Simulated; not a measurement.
# What HF and r²SCAN cost for C3H11AlS

C3H11AlS (SMILES CC[S+](C)[AlH3-]) has 16 atoms, and is taken here as neutral and with spin multiplicity 1. A run at the r²SCAN-D4/def2-SVP level (133 basis functions) finished in 3.3 s, on 2 threads of an Arm Neoverse V1. Every run below took under ten seconds.

Neighbour distances include: Al–S 2.46 Å, C–S 1.81 to 1.83 Å, C–C 1.51 Å, Al–H 1.57 Å. Single points, computed with an electronic-structure code. Each one ran with 2 threads of an Arm Neoverse V1.
- r²SCAN-D4 (def2-SVP, 133 functions; no search from other starts): 3.3 s; energy −761.12187 hartree, HOMO–LUMO gap 6.45 eV
- HF (STO-3G, 44 functions): 0.24 s; energy −750.80649 hartree

No cost ratio is given, since the runs differ in settings.

The r²SCAN-D4/def2-SVP run was launched with `dft run input.yaml --threads 2 --pin off --max-ram 6090MiB --events-out events.jsonl --progress --plain --runs-dir runs`.

Each time is the wall time of a single run on a shared host, where other jobs can slow it. The times of the program are those of a development build of December 2026. Unless noted, its times include a search for a lower state from other starts. Results belong to these settings; their convergence is not shown here.
